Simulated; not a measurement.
What PBE and CCSD(T) cost for C3H7NTe

C3H7NTe (SMILES C[Te]C(C)=N) has 12 atoms, and is taken here as neutral and with spin multiplicity 1. A run at the CCSD(T)/def2-TZVPP level (272 basis functions) took 16 min, on 4 threads of an AMD EPYC.

Neighbour distances include: C–Te 2.14 Å, C–N 1.26 Å, C–C 1.49 Å, N–H 1.02 Å. Single points, run with an electronic-structure code. Settings: core potential. Hardware for each run: 4 threads of an AMD EPYC.

Method     Basis                       Energy (hartree)  Correlation energy (hartree)  HOMO–LUMO gap (eV)  Dipole (D)  Wall time  Notes
PBE-D4     def2-TZVPP (272 functions)  −441.13361        –                             3.57                2.28        15 s       also forces
r²SCAN-D4  def2-TZVPP (272 functions)  −441.36079        –                             4.02                2.40        23 s       also forces
B3LYP-D4   def2-TZVPP (272 functions)  −441.46970        –                             4.94                2.39        29 s       also forces
PBE0-D4    def2-TZVPP (272 functions)  −441.16487        –                             5.38                –           19 s
ωB97X-V    def2-TZVPP (272 functions)  −441.28630        –                             9.53                –           36 s
B2PLYP     def2-TZVPP (272 functions)  −441.02507        –                             –                   –           35 s       8 frozen orbitals
MP2        def2-QZVPP (520 functions)  −440.57323        −1.39420                      –                   –           2.2 min    8 frozen orbitals
CCSD(T)    def2-TZVPP (272 functions)  −440.40956        −1.24067                      –                   –           16 min     8 frozen orbitals

At the same numerical settings on the same kind of machine, B2PLYP/def2-TZVPP took about as long as ωB97X-V/def2-TZVPP, and CCSD(T)/def2-TZVPP about 27 times as long. No ratio to ωB97X-V/def2-TZVPP is drawn for MP2/def2-QZVPP, since the runs differ in settings.

The CCSD(T)/def2-TZVPP run was launched with:
    dft run in.yaml --threads 4 --pin off --events-out ev --progress --plain --max-ram 10444MiB

Each time is the wall time of a single run on a host shared with other jobs, which makes it rough. The times of the program are those of a development build of December 2026. Unless noted, its times include a search for a lower state from other starts. The results hold for the settings shown, and need not be converged.
